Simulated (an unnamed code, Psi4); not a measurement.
C7H8OSi: results and run times by method

C7H8OSi (SMILES C1=CC2C=C[SiH](C=C2)O1) has 17 atoms, and is taken here as neutral and with spin multiplicity 3, which need not be its ground state.

Neighbour distances include: Si–O 1.65 Å, Si–C 1.88 Å, C–O 1.35 Å, C–C 1.33 to 1.52 Å. Single points, computed with Psi4 1.11. Settings: unrestricted.

Method       Basis                      Energy (hartree)  Dipole (D)  Wall time  Hardware                                               Notes
XLYP-D3(BJ)  def2-SVPD (251 functions)  −636.11047        2.24        2.2 min    1 thread, Intel Xeon Platinum 8488C (Sapphire Rapids)  density fitting; also forces
CAM-B3LYP    STO-6G (57 functions)      −634.43113        2.57        72 s       1 thread, Intel Xeon 6975P-C (Granite Rapids)          DKH2

No ratio is drawn from the two times, since the runs differ in hardware and settings.

The geometry is the same as above. Single point, computed with the unnamed code. Settings: def2-SVP (170 functions); unrestricted; no search from other starts. r²SCAN-D4 result: energy −635.54320 hartree.

The r²SCAN-D4/def2-SVP run was launched with:
    dft run input.yaml --threads 2 --pin off --max-ram 5220MiB --events-out events.jsonl --progress --plain --runs-dir runs

Each time is the wall time of a single run on a shared host, where other jobs can slow it. The results hold for the settings shown, and need not be converged.
